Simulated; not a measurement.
# How long does HSE06 take for B17N17F?

The system is a supercell of composition B17N17F with a charge of +1 per cell. A run at the HSE06 level (35 atoms, 1×1×1 shifted k mesh) finished in 17 s, on 8 threads of an Arm Neoverse V1, building on an earlier run. Every run below took under a minute.

Cell: 35 atoms, edges of 7.465, 7.465 and 6.495 Å, angles of 90°, 90° and 120°, 8.96 Å³ per atom. Single points with forces, computed with an electronic-structure code. Settings: a 1×1×1 shifted k mesh; no spin polarisation. Hardware for each run: 8 threads of an Arm Neoverse V1.

| Method | Basis | Gap (eV) | Largest force (eV/Å) | Wall time | Notes |
| --- | --- | --- | --- | --- | --- |
| LDA | PAW (an earlier set), 420 eV | 0.14 | 0.371 | 1.8 s |  |
| PBE | PAW (an earlier set), 550 eV | 0.14 | 0.026 | 2.8 s |  |
| r²SCAN | PAW (an earlier set), 500 eV | 0.20 | 0.250 | 3.6 s |  |
| HSE06 | PAW (an earlier set), 420 eV | 0.90 | 0.513 | 17 s | started from an earlier run; also populations and analysis of states |

No ratio to PBE is drawn for r²SCAN or HSE06, since the runs differ in settings. From LDA to HSE06 the gap goes from 0.14 to 0.90 eV. At one k point in this cell, the results of HSE06 may be off.

The HSE06 run was launched with `dft run input.yaml --threads 8 --pin off --max-ram 18841MiB --backend cpu --events-out ev --progress --plain --runs-dir out`.

Times are wall-clock times, each measured once on a shared host, where other jobs can slow it. The program was a development build of December 2026, and later builds may differ in speed. Gaps lie between the cell's highest filled and lowest empty level on the k mesh. The 1×1×1 mesh is coarse, and a denser one would cost more. Results belong to these settings; their convergence is not shown here.
